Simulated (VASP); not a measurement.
# The cost of calculations on TeSe3

The system is a crystal of composition TeSe3. A run at the r²SCAN level (4 atoms, 12×12×4 k mesh) finished in 4.2 min in VASP, with 1 MPI rank on an AMD EPYC (Zen 5). Every run below took under five minutes.

Cell: 4 atoms, space group P4/mmm, edges of 2.951, 2.951 and 11.871 Å, angles of 90°, 25.85 Å³ per atom. Single points with forces and stress, computed with VASP 6.6.1. Settings: a 12×12×4 k mesh; no spin polarisation.

| Method | Basis | Gap (eV) | Pressure (GPa) | Largest force (eV/Å) | Wall time | Hardware | Notes |
| --- | --- | --- | --- | --- | --- | --- | --- |
| PBE | PAW (Se, Te), 500 eV | none | 0.0 | 0.001 | 2.1 min | 1 MPI rank, Intel Xeon (Emerald Rapids) |  |
| r²SCAN | PAW (Se, Te), 550 eV | none | −1.1 | 0.105 | 4.2 min | 1 MPI rank, AMD EPYC (Zen 5) | also fields on a grid |

No cost ratio is given, since the runs differ in hardware and settings. The time of r²SCAN includes a first step with PBE, which took 58 s.

Each step of the r²SCAN run was launched with `mpirun -np 1 vasp_std > vasp.out`.

Times are wall-clock times, each measured once on a shared host, where other jobs can slow it. Results belong to these settings; their convergence is not shown here.
